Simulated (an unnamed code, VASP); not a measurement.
# The cost of calculations on HfN

The system is a crystal of composition HfN. A relaxation of cell and atoms at the B3LYP level (2 atoms, 5×5×5 k mesh) needed 53 s in the unnamed code, on one NVIDIA H100 GPU and 2 threads of an AMD EPYC 7R13 (Zen 3).

Starting cell: 2 atoms, space group F-43m, edges of 3.472 Å, angles of 60°, 14.79 Å³ per atom. Relaxations of cell and atoms, computed with the unnamed code. Settings: no spin polarisation.

| Method | Basis | k mesh | Relaxed volume (Å³/atom) | Gap (eV) | Wall time | Hardware |
| --- | --- | --- | --- | --- | --- | --- |
| PBE | PAW, 420 eV | 9×9×9 | 14.85 | none | 5.6 s | 2 threads, Arm Neoverse V1 |
| r²SCAN | PAW, 500 eV | 9×9×9 | 14.63 | none | 14 s | 2 threads, Arm Neoverse V1 |
| HF | PAW, 420 eV | 5×5×5 | 15.40 | none | 1.8 min | 1 × NVIDIA H100 + 2 threads, AMD EPYC 7R13 (Zen 3) |
| B3LYP | PAW, 420 eV | 5×5×5 | 15.03 | none | 53 s | 1 × NVIDIA H100 + 2 threads, AMD EPYC 7R13 (Zen 3) |
| HSE06 | PAW, 420 eV | 5×5×5 | 14.69 | none | 58 s | 1 × NVIDIA H100 + 2 threads, AMD EPYC 7R13 (Zen 3) |
| PBE0 | PAW, 420 eV | 5×5×5 | 14.68 | none | 54 s | 1 × NVIDIA H100 + 2 threads, AMD EPYC 7R13 (Zen 3) |

No ratio to PBE is drawn for the higher levels, since the runs differ in hardware or settings.

The cell is the same as at the start above. Single points, run with VASP 6.6.1. Settings: plane waves to 520 eV with PAW (Hf_pv, N); a 5×5×5 k mesh; no spin polarisation. Hardware for each run: 1 MPI rank on an Intel Xeon Platinum 8259CL (Cascade Lake).

| Method | Gap (eV) | Pressure (GPa) |
| --- | --- | --- |
| PBEsol | none | −5.5 |
| r²SCAN | none | −3.1 |
| HF | none | 1.4 |
| HSE06 | none | −4.1 |

r²SCAN, HF and HSE06 include a first step with PBE.

Each step of the HSE06 (VASP) run was launched with `mpirun -np 1 vasp_std > vasp.out`.

Each time is the wall time of a single run on a host shared with other jobs, which makes it rough. Other jobs may have used the GPU too. The unnamed code was a development build of December 2026, and later builds may differ in speed. Results belong to these settings; their convergence is not shown here.
